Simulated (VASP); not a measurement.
# B5N5: results and run times by method

The system is a slab of composition B5N5. A run at the r²SCAN level (10 atoms, 12×12×1 k mesh) finished in 4.0 min in VASP, with 1 MPI rank on an Intel Xeon 6975P-C (Granite Rapids). Every run below took under five minutes.

Cell: 10 atoms, edges of 2.501, 2.501 and 28.720 Å, angles of 90°, 90° and 120°. Single point with forces, stress and fields on a grid, run with VASP 6.6.1. Settings: plane waves to 520 eV with PAW (B, N); a 12×12×1 k mesh; no spin polarisation. r²SCAN took 4.0 min with 1 MPI rank on an Intel Xeon 6975P-C (Granite Rapids). Result: gap 4.99 eV, largest force 0.012 eV/Å.

The time of r²SCAN includes a first step with PBE, which took 62 s. A busy host probably lengthened the run of r²SCAN.

Another structure of this composition: 10 atoms, edges of 2.506, 2.506 and 30.234 Å, angles of 90°, 90° and 120°. Single point with forces and stress, run with VASP 6.6.1. Settings: plane waves to 520 eV with PAW (B, N); a 12×12×1 k mesh; no spin polarisation. PBE-D3(BJ) took 2.6 min with 1 MPI rank on an AMD EPYC 7R43 (Zen 3). Result: gap 4.29 eV, largest force 0.029 eV/Å.

A busy host probably lengthened the run of PBE-D3(BJ).

Each step of the r²SCAN run was launched with `mpirun -np 1 vasp_std > vasp.out`.

Each time is the wall time of a single run on a shared host, where other jobs can slow it. Gaps lie between the cell's highest filled and lowest empty level on the k mesh. Results belong to these settings; their convergence is not shown here.
